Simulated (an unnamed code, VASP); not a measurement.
# Timings for CS14: PBE, HSE06 and more

The system is a crystal of composition CS14. A run at the HSE06 level (15 atoms, 2×2×2 k mesh) needed 7.4 min in VASP, on one NVIDIA H100 GPU and 1 MPI rank on an AMD EPYC 7R13 (Zen 3).

Starting cell: 15 atoms, space group R-3m, edges of 7.264 Å, angles of 94.5°, 25.30 Å³ per atom. Relaxations of cell and atoms, run with the unnamed code. Settings: no spin polarisation.

| Method | Basis | k mesh | Relaxed volume (Å³/atom) | Gap (eV) |
| --- | --- | --- | --- | --- |
| PBE | PAW, 420 eV | 3×3×3 | 31.98 | 2.60 |
| r²SCAN | PAW (an earlier set), 500 eV | 4×4×4 | 27.61 | 2.63 |

Another cell: 15 atoms, space group R-3m, edges of 7.478 Å, angles of 94.5°, 27.61 Å³ per atom. Single points with forces and stress, computed with VASP 6.6.1. Settings: plane waves to 520 eV with PAW (C, S); a 2×2×2 k mesh; no spin polarisation.

| Method | Gap (eV) | Pressure (GPa) | Largest force (eV/Å) | Wall time | Hardware | Notes |
| --- | --- | --- | --- | --- | --- | --- |
| HSE06 | 3.48 | −0.9 | 0.550 | 7.4 min | 1 × NVIDIA H100 + 1 MPI rank, AMD EPYC 7R13 (Zen 3) | PRECFOCK = Fast; also fields on a grid |
| PBE0 | 4.24 | −1.1 | 0.554 | 18 min | 1 MPI rank, Intel Xeon Platinum 8488C (Sapphire Rapids) | PRECFOCK = Fast |

No cost ratio is given, since the runs differ in hardware and settings. The forces show that the atoms are well away from equilibrium. The times of HSE06 and PBE0 include a first step with PBE, which took 32 s and 87 s.

Each step of the HSE06 run was launched with `mpirun -np 1 vasp_std > vasp.out`.

Times are wall-clock times, each measured once on a shared host, where other jobs can slow it. Other jobs may have used the GPU too. The unnamed code was a development build of December 2026. Gaps are read on the k mesh, which can miss the band edges. The results hold for the settings shown, and need not be converged.
